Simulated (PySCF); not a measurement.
Timings for C5H11N3Si: KT2 and PBE0

C5H11N3Si (SMILES C[Si](C)(C)c1cnn[nH]1) has 20 atoms, and is taken here as neutral and with spin multiplicity 1. An NMR calculation at the PBE0/pcSseg-1 level (215 basis functions) needed 37 s in PySCF, on 1 thread of an Arm Neoverse V1. Every run below took under a minute.

Neighbour distances include: Si–C 1.87 to 1.88 Å, N–N 1.29 to 1.33 Å, C–N 1.36 Å, C–C 1.39 Å. NMR calculations, run with PySCF 2.14.0 (with in-house routines). Settings: pcSseg-1 (215 functions); density fitting. Each one ran with 1 thread of an Arm Neoverse V1.

Method  Mean C shielding (ppm)  Mean H shielding (ppm)  HOMO–LUMO gap (eV)  Wall time  Notes
KT2     132.5                   29.28                   5.11                56 s
PBE0    128.9                   29.19                   7.25                37 s       continuum solvent, tetrahydrofuran

No ratio is drawn from the two times, since the runs differ in settings.

Each time is the wall time of a single run on a host shared with other jobs, which makes it rough. Results belong to these settings; their convergence is not shown here.
